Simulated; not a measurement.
# C2H4MgSi at 6 levels of theory: results, times and hardware

C2H4MgSi has 8 atoms, and is taken here as neutral and with spin multiplicity 1. A run at the CCSD(T)/def2-TZVPP level (192 basis functions) needed 37 s, on 2 threads of an Intel Xeon Platinum 8175M (Skylake).

Neighbour distances include: Mg–Si 2.58 Å, Si–C 1.84 Å, C–C 1.21 Å, Si–H 1.49 Å. Single points, run with an electronic-structure code. Settings: def2-TZVPP (192 functions). Hardware for each run: 2 threads of an Intel Xeon Platinum 8175M (Skylake).

| Method | Energy (hartree) | Correlation energy (hartree) | HOMO–LUMO gap (eV) | Wall time | Notes |
| --- | --- | --- | --- | --- | --- |
| PBE-D4 | −567.76116 | – | – | 3.7 s |  |
| r²SCAN-D4 | −568.03510 | – | – | 6.0 s |  |
| B3LYP-D4 | −568.19922 | – | – | 4.9 s |  |
| PBE0-D4 | −567.81380 | – | 5.60 | 4.8 s |  |
| ωB97M-V | −568.06719 | – | – | 14 s |  |
| CCSD(T) | −567.25922 | −0.69155 | – | 37 s | 8 frozen orbitals |

With matching settings and hardware, r²SCAN-D4 took about 1.6 times as long as PBE-D4, ωB97M-V about 3.6 times and CCSD(T) about 10 times.

The CCSD(T) run was launched with `dft run in.yaml --threads 2 --pin off --events-out ev --progress --plain --max-ram 4352MiB`.

Each time is the wall time of a single run on a shared host, where other jobs can slow it. The times of the program are those of a development build of December 2026. Unless noted, its times include a search for a lower state from other starts. Results belong to these settings; their convergence is not shown here.
